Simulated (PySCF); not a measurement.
# The cost of calculations on C3H10OSi2

C3H10OSi2 (SMILES C=C(C)[SiH2]O[SiH3]) has 16 atoms, and is taken here as neutral and with spin multiplicity 1. An NMR calculation at the PBE0/pcSseg-1 level (166 basis functions) finished in 16 s in PySCF, on 1 thread of an Arm Neoverse V2.

Neighbour distances include: Si–O 1.62 Å, Si–C 1.89 Å, C–C 1.33 to 1.50 Å, Si–H 1.46 to 1.47 Å. NMR calculations with field gradients, computed with PySCF 2.14.0 (with in-house routines). Settings: pcSseg-1 (166 functions); density fitting. Each one ran with 1 thread of an Arm Neoverse V2.

| Method | Mean C shielding (ppm) | Mean H shielding (ppm) | HOMO–LUMO gap (eV) | Wall time |
| --- | --- | --- | --- | --- |
| PBE0 | 84.0 | 27.34 | 7.53 | 16 s |
| mPW1PW91 | 83.2 | 27.42 | 7.55 | 16 s |

No cost ratio is given, since the runs differ in settings.

Each time is the wall time of a single run on a shared host, where other jobs can slow it. The results hold for the settings shown, and need not be converged.
